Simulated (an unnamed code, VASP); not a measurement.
# HfTlI5: results and run times by method

The system is a crystal of composition HfTlI5. A relaxation of cell and atoms at the r²SCAN+rVV10 level (7 atoms, 4×4×4 k mesh) finished in 90 s in the unnamed code, on 4 threads of an Arm Neoverse V1.

Starting cell: 7 atoms, space group P4/mmm, edges of 5.296, 5.296 and 8.416 Å, angles of 90°, 33.72 Å³ per atom. Relaxation of cell and atoms, run with the unnamed code. Settings: plane waves to 500 eV with PAW; a 4×4×4 k mesh; no spin polarisation. r²SCAN+rVV10 took 90 s on 4 threads of an Arm Neoverse V1. Result: relaxed volume 34.97 Å³/atom, no gap.

The cell is the same as at the start above. Single point with forces and stress, run with VASP 6.6.1. Settings: plane waves to 500 eV with PAW (Hf_pv, I, Tl_d); a 4×4×2 k mesh; no spin polarisation; PBEsol. Result: no gap, pressure −0.1 GPa, largest force 0.016 eV/Å.

The r²SCAN+rVV10 run was launched with `dft run input.yaml --threads 4 --pin off --max-ram 4608MiB --backend cpu --events-out ev --progress --plain --runs-dir out`.

Each time is the wall time of a single run on a shared host, where other jobs can slow it. The unnamed code was a development build of December 2026, and later builds may differ in speed. Results belong to these settings; their convergence is not shown here.
